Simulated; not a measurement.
# How long does HSE06 take for CuZn2GaSe4?

The system is a crystal of composition CuZn2GaSe4. A run at the HSE06 level (8 atoms, 4×4×4 k mesh) took 5.9 min, on 4 threads of an Intel Xeon Platinum 8259CL (Cascade Lake). Every run below took under ten minutes.

Cell: 8 atoms, space group I-42m, edges of 6.873 Å, angles of 131.6°, 131.6° and 70.9°, 22.26 Å³ per atom. Single points with forces, stress and bands on a path, computed with an electronic-structure code. Settings: no spin polarisation. Hardware for each run: 4 threads of an Intel Xeon Platinum 8259CL (Cascade Lake).

| Method | Basis | k mesh | Gap (eV) | Pressure (GPa) | Largest force (eV/Å) | Wall time |
| --- | --- | --- | --- | --- | --- | --- |
| PBE | PAW, 420 eV | 6×6×6 | 0.60 | 2.4 | 0.127 | 20 s |
| r²SCAN | PAW, 500 eV | 6×6×6 | 1.04 | 0.0 | 0.005 | 25 s |
| HSE06 | PAW, 420 eV | 4×4×4 | 1.80 | 1.1 | 0.146 | 5.9 min |
| PBE0 | PAW, 420 eV | 4×4×4 | 2.42 | 0.9 | 0.158 | 4.9 min |

No ratio to PBE is drawn for r²SCAN, HSE06 or PBE0, since the runs differ in settings.

Starting cell: 8 atoms, space group I-42m, edges of 6.961 Å, angles of 131.6°, 131.6° and 70.9°, 23.09 Å³ per atom. Relaxation of cell and atoms, run with an electronic-structure code. Settings: plane waves to 500 eV with PAW; a 6×6×6 k mesh; no spin polarisation. r²SCAN took 69 s on 4 threads of an Intel Xeon Platinum 8259CL (Cascade Lake). Result: relaxed volume 22.26 Å³/atom, gap 1.04 eV.

The HSE06 run was launched with `dft run input.yaml --threads 4 --pin off --max-ram 5529MiB --backend cpu --events-out ev --progress --plain --runs-dir out`.

Each time is the wall time of a single run on a shared host, where other jobs can slow it. The program was a development build of December 2026, and later builds may differ in speed. Gaps are read on the k mesh, which can miss the band edges. The results hold for the settings shown, and need not be converged.
